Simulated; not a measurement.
# CHClGa: results and run times by method

CHClGa has 4 atoms, and is taken here as neutral and with spin multiplicity 2. A run at the CCSDT(Q)/cc-pVTZ level (121 basis functions) needed 66 s, on one NVIDIA H100 GPU and 2 threads of an AMD EPYC 7R13 (Zen 3). Every run below took under five minutes.

Neighbour distances: Ga–C 2.03 Å, C–Cl 1.73 Å, C–H 1.09 Å. Single points, computed with an electronic-structure code.

| Method | Basis | Energy (hartree) | Correlation energy (hartree) | Dipole (D) | Wall time | Hardware | Notes |
| --- | --- | --- | --- | --- | --- | --- | --- |
| PBE | cc-pVTZ (121 functions) | −2423.23136 | – | – | 2.7 s | 1 × NVIDIA H100 + 2 threads, AMD EPYC 7R13 (Zen 3) | unrestricted |
| r²SCAN | cc-pVTZ (121 functions) | −2423.69338 | – | 1.15 | 5.5 s | 1 × NVIDIA H100 + 2 threads, AMD EPYC 7R13 (Zen 3) | unrestricted; also forces |
| HF | cc-pVTZ (121 functions) | −2421.21546 | – | – | 14 s | 1 thread, AMD EPYC 7R13 (Zen 3) | unrestricted |
| B3LYP | cc-pVTZ (121 functions) | −2423.82973 | – | – | 3.8 s | 1 × NVIDIA H100 + 2 threads, AMD EPYC 7R13 (Zen 3) | unrestricted |
| CAM-B3LYP | cc-pVTZ (121 functions) | −2423.86901 | – | – | 6.0 s | 1 × NVIDIA H100 + 2 threads, AMD EPYC 7R13 (Zen 3) | unrestricted |
| ωB97M-V | cc-pVTZ (121 functions) | −2423.61879 | – | 1.20 | 10 s | 1 × NVIDIA H100 + 2 threads, AMD EPYC 7R13 (Zen 3) | unrestricted; also forces |
| B2PLYP | cc-pVTZ (121 functions) | −2423.18292 | – | – | 10 s | 1 × NVIDIA H100 + 2 threads, AMD EPYC 7R13 (Zen 3) | 20 frozen orbitals; unrestricted |
| MP2 | 6-31G (53 functions) | −2421.12596 | −0.36420 | – | 2.0 s | 1 thread, Arm Neoverse V2 | no frozen orbitals; unrestricted |
| RPA@PBE | cc-pVTZ (121 functions) | −2421.83559 | −0.66526 | – | 5.5 s | 1 × NVIDIA H100 + 2 threads, AMD EPYC 7R13 (Zen 3) | 20 frozen orbitals; unrestricted |
| MRCISD+Q(9,9) | cc-pVDZ (64 functions) | −2421.45410 | – | – | 32 s | 1 thread, Arm Neoverse V2 | frozen core; restricted open-shell |
| CCSD(T) | cc-pVTZ (121 functions) | −2421.64857 | −0.43308 | – | 17 s | 1 × NVIDIA H100 + 2 threads, AMD EPYC 7R13 (Zen 3) | 20 frozen orbitals; unrestricted; also forces |
| CCSDT(Q) | cc-pVTZ (121 functions) | −2421.65076 | −0.43526 | – | 66 s | 1 × NVIDIA H100 + 2 threads, AMD EPYC 7R13 (Zen 3) | 20 frozen orbitals; unrestricted |

No ratio to PBE/cc-pVTZ is drawn for the higher levels, because of different hardware or settings or searches for a lower state. CCSDT(Q)/cc-pVTZ lies 2.19 millihartree below CCSD(T)/cc-pVTZ.

The CCSDT(Q)/cc-pVTZ run was launched with `dft run in.yaml --threads 2 --pin off --events-out ev --progress --plain --max-ram 24576MiB --backend cuda --devices 0, --max-vram 18GiB`.

Each time is the wall time of a single run on a shared host, where other jobs can slow it. Other jobs may have used the GPU too. The times of the program are those of a development build of December 2026. Unless noted, its times include a search for a lower state from other starts. The results hold for the settings shown, and need not be converged.
